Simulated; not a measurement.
Hg6Se6 at 2 levels of theory: results, times and hardware

Hg6Se6 has 12 atoms, and is taken here as neutral and with spin multiplicity 1. A run at the r²SCAN-D4/def2-SVP level (384 basis functions) finished in 21 s, on 4 threads of an Intel Xeon 6975P-C (Granite Rapids), building on an earlier run. Every run below took under a minute.

Neighbour distances: Hg–Hg 2.75 to 3.22 Å, Hg–Se 2.49 to 3.09 Å, Se–Se 2.38 Å. Single points, computed with an electronic-structure code. Settings: def2-SVP (384 functions); no search from other starts; core potential; started from an earlier run. Each run used 4 threads of an Intel Xeon 6975P-C (Granite Rapids).

Method     Energy (hartree)  HOMO–LUMO gap (eV)  Dipole (D)  Wall time  Notes
PBE-D4     −15326.90642      1.37                1.67        11 s       also forces
r²SCAN-D4  −15329.19930      1.57                –           21 s

No cost ratio is given, since the runs differ in settings.

The r²SCAN-D4 run was launched with:
    dft run in.yaml --threads 4 --pin off --events-out ev --progress --plain --max-ram 6963MiB

Times are wall-clock times, each measured once on a host shared with other jobs, which makes it rough. The program was a development build of December 2026, and later builds may differ in speed. The results hold for the settings shown, and need not be converged.
